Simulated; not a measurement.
Mg3Te3: results and run times by method

Mg3Te3 has 6 atoms, and is taken here as neutral and with spin multiplicity 5, which need not be its ground state. A run at the CCSD(T)/def2-SVP level (132 basis functions) finished in 4.9 min, on 4 threads of an Arm Neoverse V2, building on an earlier run.

Neighbour distances: Mg–Te 2.65 to 2.95 Å, Mg–Mg 3.52 Å. Single points, computed with an electronic-structure code. Settings: unrestricted; no search from other starts; core potential; started from an earlier run. Hardware for each run: 4 threads of an Arm Neoverse V2.

Method      Basis                      Energy (hartree)  Correlation energy (hartree)  Wall time  Notes
PBE-D4      def2-TZVP (246 functions)  −1404.10027       –                             8.5 s
r²SCAN-D4   def2-TZVP (246 functions)  −1404.72439       –                             19 s
LC-ωPBE     def2-TZVP (246 functions)  −1404.32227       –                             29 s
PBE0-D4     def2-TZVP (246 functions)  −1404.20831       –                             27 s
r²SCANh-D4  def2-TZVP (246 functions)  −1404.68506       –                             36 s
MP2         def2-TZVP (246 functions)  −1401.94251       −1.91024                      21 s       15 frozen orbitals
CCSD(T)     def2-SVP (132 functions)   −1400.25786       −0.46674                      4.9 min    15 frozen orbitals

No ratio to PBE-D4/def2-TZVP is drawn for the higher levels, because of different settings or a start from an earlier run.

The CCSD(T)/def2-SVP run was launched with:
    dft run in.yaml --threads 4 --pin off --events-out ev --progress --plain --max-ram 4787MiB

Times are wall-clock times, each measured once on a host shared with other jobs, which makes it rough. The times of the program are those of a development build of December 2026. The results hold for the settings shown, and need not be converged.
